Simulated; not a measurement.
# Y3Ga: results and run times by method

The system is a crystal of composition Y3Ga. A relaxation of cell and atoms at the r²SCAN level (4 atoms, 10×10×10 k mesh) took 69 s, on 1 thread of an Arm Neoverse V2. Every run below took under five minutes.

Starting cell: 4 atoms, space group Fm-3m, edges of 5.461 Å, angles of 60°, 28.79 Å³ per atom. Relaxations of cell and atoms, run with an electronic-structure code. Settings: a 10×10×10 k mesh; no spin polarisation. Hardware for each run: 1 thread of an Arm Neoverse V2.

| Method | Basis | Relaxed volume (Å³/atom) | Gap (eV) | Wall time |
| --- | --- | --- | --- | --- |
| PBE | PAW, 420 eV | 27.02 | none | 26 s |
| r²SCAN | PAW, 500 eV | 26.94 | none | 69 s |

No cost ratio is given, since the runs differ in settings.

The r²SCAN run was launched with `dft run input.yaml --threads 1 --pin off --max-ram 3072MiB --backend cpu --events-out ev --progress --plain --runs-dir out`.

Each time is the wall time of a single run on a shared host, where other jobs can slow it. The times of the program are those of a development build of December 2026. Results belong to these settings; their convergence is not shown here.
